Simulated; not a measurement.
# What PBEsol and HSE06 cost for ZnGa32N32

The system is a supercell of composition ZnGa32N32 with a charge of +2 per cell. A run at the HSE06 level (65 atoms, 1×1×1 shifted k mesh) took 15 s, on one NVIDIA GB200 GPU and 8 threads of an Arm Neoverse V2.

Cell: 65 atoms, edges of 8.996 Å, angles of 90°, 11.20 Å³ per atom. Single point with forces, populations and analysis of states, computed with an electronic-structure code. Settings: plane waves to 420 eV with PAW; a 1×1×1 shifted k mesh; no spin polarisation; symmetry off. HSE06 took 15 s on one NVIDIA GB200 GPU and 8 threads of an Arm Neoverse V2. Result: gap 4.18 eV, largest force 0.159 eV/Å.

Starting cell: 65 atoms, edges of 8.996 Å, angles of 90°, 11.20 Å³ per atom. Its atoms' positions may differ from those above. Relaxation of the atoms, computed with an electronic-structure code. Further output: populations. Settings: plane waves to 420 eV with PAW; a 1×1×1 shifted k mesh; no spin polarisation; symmetry off. PBEsol took 4.7 s on one NVIDIA GB200 GPU and 8 threads of an Arm Neoverse V2. Result: gap 2.86 eV.

The HSE06 run was launched with `dft run in.yaml --threads 8 --pin off --max-ram 118750MiB --runs-dir r --events-out ev --progress --plain --backend cuda --devices 0, --max-vram 170GiB`.

Each time is the wall time of a single run on a shared host, where other jobs can slow it. Other jobs may have used the GPU too. The times of the program are those of a development build of December 2026. Gaps lie between the cell's highest filled and lowest empty level on the k mesh. The 1×1×1 mesh is coarse, and a denser one would cost more. Results belong to these settings; their convergence is not shown here.
